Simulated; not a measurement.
How long does r²SCAN take for Hf4N2O?

The system is a crystal of composition Hf4N2O. A run at the r²SCAN level (7 atoms, 12×12×12 k mesh) needed 3.5 min, on 1 thread of an Arm Neoverse V1. Every run below took under ten minutes.

Cell: 7 atoms, space group R-3m, edges of 10.530 Å, angles of 17.8°, 13.55 Å³ per atom. Single points with forces and stress, computed with an electronic-structure code. Settings: a 12×12×12 k mesh; no spin polarisation. Each one ran with 1 thread of an Arm Neoverse V1.

Method  Basis        Gap (eV)  Pressure (GPa)  Largest force (eV/Å)  Wall time  Notes
PBE     PAW, 420 eV  none      0.0             0.002                 6.0 min    also bands on a path, DOS, Bader charges, populations and fields on a grid
r²SCAN  PAW, 500 eV  none      −3.7            0.182                 3.5 min

No cost ratio is given, since the runs differ in settings.

The r²SCAN run was launched with:
    dft run input.yaml --threads 1 --pin off --max-ram 2560MiB --backend cpu --events-out ev --progress --plain --runs-dir out

Each time is the wall time of a single run on a shared host, where other jobs can slow it. The times of the program are those of a development build of December 2026. The results hold for the settings shown, and need not be converged.
